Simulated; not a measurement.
# The cost of calculations on HfH2S2Cl2

HfH2S2Cl2 (SMILES [SH][Hf]([SH])([Cl])[Cl]) has 7 atoms, and is taken here as neutral and with spin multiplicity 1. A run at the CCSD(T)/def2-TZVPP level (252 basis functions) finished in 3.1 min, on 4 threads of an Arm Neoverse V2. Every run below took under five minutes.

Neighbour distances: Hf–Cl 2.33 Å, Hf–S 2.41 to 2.42 Å, S–H 1.35 Å. Single points, computed with an electronic-structure code. Settings: core potential. Hardware for each run: 4 threads of an Arm Neoverse V2.

| Method | Basis | Energy (hartree) | Correlation energy (hartree) | HOMO–LUMO gap (eV) | Dipole (D) | Wall time | Notes |
| --- | --- | --- | --- | --- | --- | --- | --- |
| BLYP-D4 | def2-TZVPP (252 functions) | −1766.31574 | – | 3.89 | – | 2.3 s |  |
| revPBE-D4 | def2-TZVPP (252 functions) | −1766.08468 | – | 3.95 | – | 2.5 s |  |
| B97M-V | def2-TZVPP (252 functions) | −1765.90717 | – | 4.50 | – | 12 s |  |
| r²SCAN-D4 | def2-TZVPP (252 functions) | −1766.24954 | – | 4.39 | 0.77 | 6.0 s | also forces |
| HSE06-D4 | def2-TZVPP (252 functions) | −1765.71586 | – | 5.17 | – | 4.3 s |  |
| PBE0-D4 | def2-TZVPP (252 functions) | −1765.74732 | – | 5.95 | – | 3.8 s |  |
| r²SCANh-D4 | def2-TZVPP (252 functions) | −1766.22455 | – | 5.14 | – | 7.0 s |  |
| B2PLYP | def2-TZVPP (252 functions) | −1765.71775 | – | – | – | 6.5 s | 20 frozen orbitals |
| MP2 | def2-QZVPP (421 functions) | −1764.25803 | −1.17075 | – | – | 14 s | 20 frozen orbitals |
| RPA@PBE | def2-TZVPP (252 functions) | −1764.65140 | −1.69157 | – | – | 5.5 s | 20 frozen orbitals |
| CCSD(T) | def2-TZVPP (252 functions) | −1764.19843 | −1.15944 | – | – | 3.1 min | 20 frozen orbitals |

On like hardware and at like settings, B2PLYP/def2-TZVPP took about 2.8 times as long as BLYP-D4/def2-TZVPP, RPA@PBE/def2-TZVPP about 2.4 times and CCSD(T)/def2-TZVPP about 81 times. No ratio to BLYP-D4/def2-TZVPP is drawn for r²SCAN-D4/def2-TZVPP or MP2/def2-QZVPP, since the runs differ in settings.

The CCSD(T)/def2-TZVPP run was launched with `dft run in.yaml --threads 4 --pin off --events-out ev --progress --plain --max-ram 10444MiB`.

Times are wall-clock times, each measured once on a host shared with other jobs, which makes it rough. The program was a development build of December 2026, and later builds may differ in speed. Unless noted, its times include a search for a lower state from other starts. The results hold for the settings shown, and need not be converged.
